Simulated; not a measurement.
# CH5BeNaSn at 2 levels of theory: results, times and hardware

CH5BeNaSn has 9 atoms, and is taken here as neutral and with spin multiplicity 1. A run at the r²SCAN-D4/def2-SVP level (89 basis functions) needed 0.94 s, on 2 threads of an Intel Xeon 6975P-C (Granite Rapids). Every run below took under ten seconds.

Neighbour distances include: Na–Sn 3.65 Å, Sn–C 2.24 Å, Na–C 2.78 Å, Na–Be 2.68 Å. Single points, run with an electronic-structure code. Hardware for each run: 2 threads of an Intel Xeon 6975P-C (Granite Rapids).

| Method | Basis | Energy (hartree) | Wall time | Notes |
| --- | --- | --- | --- | --- |
| r²SCAN-D4 | def2-SVP (89 functions) | −432.24178 | 0.94 s | no search from other starts; core potential |
| HF | STO-3G (51 functions) | −6177.71213 | 0.28 s |  |

No ratio is drawn from the two times, since the runs differ in settings.

The r²SCAN-D4/def2-SVP run was launched with `dft run input.yaml --threads 2 --pin off --max-ram 4350MiB --events-out events.jsonl --progress --plain --runs-dir runs`.

Times are wall-clock times, each measured once on a host shared with other jobs, which makes it rough. The program was a development build of December 2026, and later builds may differ in speed. Unless noted, its times include a search for a lower state from other starts. The results hold for the settings shown, and need not be converged.
